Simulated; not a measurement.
# What PBE and PBE0 cost for C10H22Se

C10H22Se (SMILES CCCCCCCCCC[SeH]) has 33 atoms, and is taken here as neutral and with spin multiplicity 3, which need not be its ground state. A run at the PBE0-D4/def2-SVP level (282 basis functions) finished in 23 s, on 4 threads of an Arm Neoverse V1. Every run below took under a minute.

Neighbour distances: C–Se 1.99 Å, C–C 1.53 to 1.54 Å, Se–H 1.49 Å, C–H 1.11 Å. Single points, run with an electronic-structure code. Settings: def2-SVP (282 functions); unrestricted; no search from other starts. Each one ran with 4 threads of an Arm Neoverse V1.

| Method | Energy (hartree) | Wall time | Notes |
| --- | --- | --- | --- |
| PBE-D4 | −2794.23305 | 10 s | started from an earlier run |
| PBE0-D4 | −2794.39194 | 23 s |  |

No ratio is drawn from the two times, since the runs differ in settings.

The PBE0-D4 run was launched with `dft run in.yaml --threads 4 --pin off --events-out ev --progress --plain --max-ram 6963MiB`.

Each time is the wall time of a single run on a shared host, where other jobs can slow it. The program was a development build of December 2026, and later builds may differ in speed. The results hold for the settings shown, and need not be converged.
